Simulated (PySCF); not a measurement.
# C9H10O2: results and run times by method

C9H10O2 (SMILES C=CCOc1ccc(O)cc1) has 21 atoms, and is taken here as neutral and with spin multiplicity 1. An NMR calculation at the PBE0/pcSseg-1 level (237 basis functions) needed 47 s in PySCF, on 1 thread of an Arm Neoverse V1. Every run below took under five minutes.

Neighbour distances: C–O 1.35 to 1.40 Å, C–C 1.33 to 1.50 Å, O–H 0.96 Å, C–H 1.09 to 1.11 Å. NMR calculations, run with PySCF 2.14.0 (with in-house routines). Settings: density fitting.

| Method | Basis | Mean C shielding (ppm) | Mean H shielding (ppm) | HOMO–LUMO gap (eV) | Wall time | Hardware | Notes |
| --- | --- | --- | --- | --- | --- | --- | --- |
| B97-2 | pcSseg-2 (536 functions) | 56.4 | 25.64 | 5.16 | 1.7 min | 2 threads, AMD EPYC 7B13 (Zen 3) |  |
| PBE0 | pcSseg-1 (237 functions) | 58.4 | 25.27 | 5.57 | 47 s | 1 thread, Arm Neoverse V1 | continuum solvent, methanol |

No cost ratio is given, since the runs differ in hardware and settings.

Each time is the wall time of a single run on a shared host, where other jobs can slow it. Results belong to these settings; their convergence is not shown here.
